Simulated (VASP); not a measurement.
# MgCu4O6Cl2: results and run times by method

The system is a crystal of composition MgCu4O6Cl2. A run at the r²SCAN level (13 atoms, 7×7×7 k mesh) finished in 80 min in VASP, with 1 MPI rank on an Intel Xeon.

Cell: 13 atoms, space group C2/m, edges of 5.959, 5.959 and 5.935 Å, angles of 116.9°, 116.9° and 62.9°, 12.24 Å³ per atom. Single points with forces and stress, run with VASP 6.6.1. Settings: a 7×7×7 k mesh; no spin polarisation.
- PBE (plane waves to 600 eV with PAW (Cl, Cu, Mg, O)): 26 min with 1 MPI rank on an AMD EPYC (Zen 5); no gap, pressure 0.8 GPa, largest force 0.110 eV/Å
- r²SCAN (plane waves to 580 eV with PAW (Cl, Cu, Mg, O); also field gradients): 80 min with 1 MPI rank on an Intel Xeon; no gap, pressure −4.6 GPa, largest force 0.229 eV/Å

No cost ratio is given, since the runs differ in hardware and settings. The time of r²SCAN includes a first step with PBE, which took 24 min.

Each step of the r²SCAN run was launched with `mpirun -np 1 vasp_std > vasp.out`.

Each time is the wall time of a single run on a shared host, where other jobs can slow it. The results hold for the settings shown, and need not be converged.
